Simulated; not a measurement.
What PBE and r²SCAN cost for K4Hf5O12

The system is a periodic cell of composition K4Hf5O12. A run at the r²SCAN level (21 atoms, 4×4×2 k mesh) needed 72 s, on 1 thread of an Arm Neoverse V2. Every run below took under five minutes.

Cell: 21 atoms, space group P-3m1, edges of 5.766, 5.766 and 10.324 Å, angles of 90°, 90° and 120°, 14.15 Å³ per atom. Single points with forces and stress, run with an electronic-structure code. Settings: no spin polarisation.

Method  Basis        k mesh  Gap (eV)  Pressure (GPa)  Largest force (eV/Å)  Wall time  Hardware                   Notes
PBE     PAW, 420 eV  3×3×2   3.41      5.9             0.275                 20 s       1 thread, Arm Neoverse V1
r²SCAN  PAW, 500 eV  4×4×2   3.82      1.9             0.088                 72 s       1 thread, Arm Neoverse V2  also populations and field gradients

No cost ratio is given, since the runs differ in hardware and settings.

The r²SCAN run was launched with:
    dft run input.yaml --threads 1 --pin off --max-ram 2560MiB --backend cpu --events-out ev --progress --plain --runs-dir out

Times are wall-clock times, each measured once on a shared host, where other jobs can slow it. The times of the program are those of a development build of December 2026. Gaps are read on the k mesh, which can miss the band edges. The results hold for the settings shown, and need not be converged.
